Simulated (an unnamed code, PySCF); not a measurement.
The cost of calculations on C3H7FSi

C3H7FSi (SMILES CC(F)=C[SiH3]) has 12 atoms, and is taken here as neutral and with spin multiplicity 1. A run at the CCSD(T)/def2-TZVPP level (264 basis functions) took 2.0 min in the unnamed code, on 4 threads of an AMD EPYC 7B13 (Zen 3).

Neighbour distances include: Si–C 1.85 Å, C–F 1.35 Å, C–C 1.33 to 1.48 Å, Si–H 1.49 Å. Single points, computed with the unnamed code. Each one ran with 4 threads of an AMD EPYC 7B13 (Zen 3).

Method     Basis                       Energy (hartree)  Correlation energy (hartree)  HOMO–LUMO gap (eV)  Dipole (D)  Wall time  Notes
LDA        def2-TZVPP (264 functions)  −505.02266        –                             4.92                –           1.2 s
revPBE-D4  def2-TZVPP (264 functions)  −507.83773        –                             5.00                –           1.7 s
B97M-V     def2-TZVPP (264 functions)  −507.83670        –                             5.47                –           7.0 s
r²SCAN-D4  def2-TZVPP (264 functions)  −507.80220        –                             5.41                1.06        3.6 s      also forces
HSE06-D4   def2-TZVPP (264 functions)  −507.56457        –                             6.32                –           2.6 s
PBE0-D4    def2-TZVPP (264 functions)  −507.58309        –                             7.10                –           2.4 s
ωB97X-V    def2-TZVPP (264 functions)  −507.82874        –                             11.58               –           6.0 s
B2PLYP     def2-TZVPP (264 functions)  −507.65499        –                             –                   –           4.5 s      9 frozen orbitals
MP2        def2-QZVPP (508 functions)  −507.08310        −0.93478                      –                   –           19 s       9 frozen orbitals
RPA@PBE    def2-TZVPP (264 functions)  −507.51744        −1.44920                      –                   –           4.2 s      9 frozen orbitals
CCSD(T)    def2-TZVPP (264 functions)  −507.08171        −0.95210                      –                   –           2.0 min    9 frozen orbitals

On like hardware and at like settings, B2PLYP/def2-TZVPP took about 3.8 times as long as LDA/def2-TZVPP, RPA@PBE/def2-TZVPP about 3.5 times and CCSD(T)/def2-TZVPP about 98 times. No ratio to LDA/def2-TZVPP is drawn for r²SCAN-D4/def2-TZVPP or MP2/def2-QZVPP, since the runs differ in settings.

Another geometry was used too. Neighbour distances include: Si–C 1.86 Å, C–F 1.34 Å, C–C 1.34 to 1.49 Å, Si–H 1.49 to 1.50 Å. NMR calculations, run with PySCF 2.14.0 (with in-house routines). Settings: pcSseg-2 (285 functions); density fitting. Each one ran with 1 thread of an Intel Xeon Platinum 8488C (Sapphire Rapids).

Method  Mean C shielding (ppm)  Mean H shielding (ppm)  HOMO–LUMO gap (eV)
PBE     81.5                    27.83                   4.89
PBE0    85.2                    27.94                   6.99

The CCSD(T)/def2-TZVPP run was launched with:
    dft run in.yaml --threads 4 --pin off --events-out ev --progress --plain --max-ram 10444MiB

Each time is the wall time of a single run on a host shared with other jobs, which makes it rough. The unnamed code was a development build of December 2026, and later builds may differ in speed. Unless noted, its times include a search for a lower state from other starts. Results belong to these settings; their convergence is not shown here.
